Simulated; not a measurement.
# What PBE and MP2 cost for Sn18H28

Sn18H28 has 46 atoms, and is taken here as neutral and with spin multiplicity 1. A run at the MP2/def2-SVP level (608 basis functions) finished in 23 s, on one NVIDIA H100 GPU and 4 threads of an AMD EPYC 7R13 (Zen 3), building on an earlier run.

Neighbour distances: Sn–Sn 2.82 to 2.85 Å, Sn–H 1.74 Å. No bond of normal length joins Sn9H14 and Sn9H14, which come within 3.02 Å. Single points, computed with an electronic-structure code. Settings: def2-SVP (608 functions); no search from other starts; core potential; started from an earlier run. Hardware for each run: one NVIDIA H100 GPU and 4 threads of an AMD EPYC 7R13 (Zen 3).

| Method | Energy (hartree) | Correlation energy (hartree) | HOMO–LUMO gap (eV) | Wall time | Notes |
| --- | --- | --- | --- | --- | --- |
| PBE-D4 | −3874.41381 | – | 3.22 | 9.0 s | density fitting; also forces |
| r²SCAN-D4 | −3875.90923 | – | 3.61 | 8.0 s | density fitting |
| PBE0-D4 | −3874.63934 | – | 4.78 | 18 s | density fitting |
| PBE-QIDH | −3869.60264 | – | – | 10 s | 72 frozen orbitals; density fitting |
| MP2 | −3858.78379 | −2.04466 | – | 23 s | 72 frozen orbitals |

No ratio to PBE-D4 is drawn for the higher levels, since the runs differ in settings.

The MP2 run was launched with `dft run in.yaml --threads 4 --pin off --events-out ev --progress --plain --max-ram 66560MiB --backend cuda --devices 0, --max-vram 37GiB`.

Each time is the wall time of a single run on a shared host, where other jobs can slow it. Other jobs may have used the GPU too. The times of the program are those of a development build of December 2026. Results belong to these settings; their convergence is not shown here.
